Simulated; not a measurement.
# What r²SCAN and CCSD(T) cost for GeSOF2

GeSOF2 (SMILES FS[O][Ge][F]) has 5 atoms, and is taken here as neutral and with spin multiplicity 1. A run at the CCSD(T)/def2-SVP level (92 basis functions) finished in 14 s, on 1 thread of an Arm Neoverse V1.

Neighbour distances: Ge–F 1.75 Å, Ge–O 1.81 Å, S–F 1.63 Å, S–O 1.61 Å. Single points, run with an electronic-structure code. Each one ran with 1 thread of an Arm Neoverse V1.

| Method | Basis | Energy (hartree) | Correlation energy (hartree) | Wall time | Notes |
| --- | --- | --- | --- | --- | --- |
| MP2 | def2-TZVPP (183 functions) | −2747.91460 | −1.12878 | 7.5 s | 17 frozen orbitals |
| CCSD(T) | def2-SVP (92 functions) | −2746.93493 | −0.92200 | 14 s | 17 frozen orbitals |

No ratio is drawn from the two times, since the runs differ in settings.

Another geometry was used too. Neighbour distances: Ge–F 1.82 Å, Ge–O 1.77 Å, S–F 1.65 Å, S–O 1.61 Å. Single point, computed with an electronic-structure code. Settings: def2-SVP (92 functions); no search from other starts. r²SCAN-D4 took 3.0 s on 1 thread of an Arm Neoverse V1. Result: energy −2749.35277 hartree.

The CCSD(T)/def2-SVP run was launched with `dft run input.yaml --threads 1 --pin off --max-ram 2610MiB --events-out events.jsonl --progress --plain --runs-dir runs`.

Each time is the wall time of a single run on a shared host, where other jobs can slow it. The program was a development build of December 2026, and later builds may differ in speed. Unless noted, its times include a search for a lower state from other starts. The results hold for the settings shown, and need not be converged.
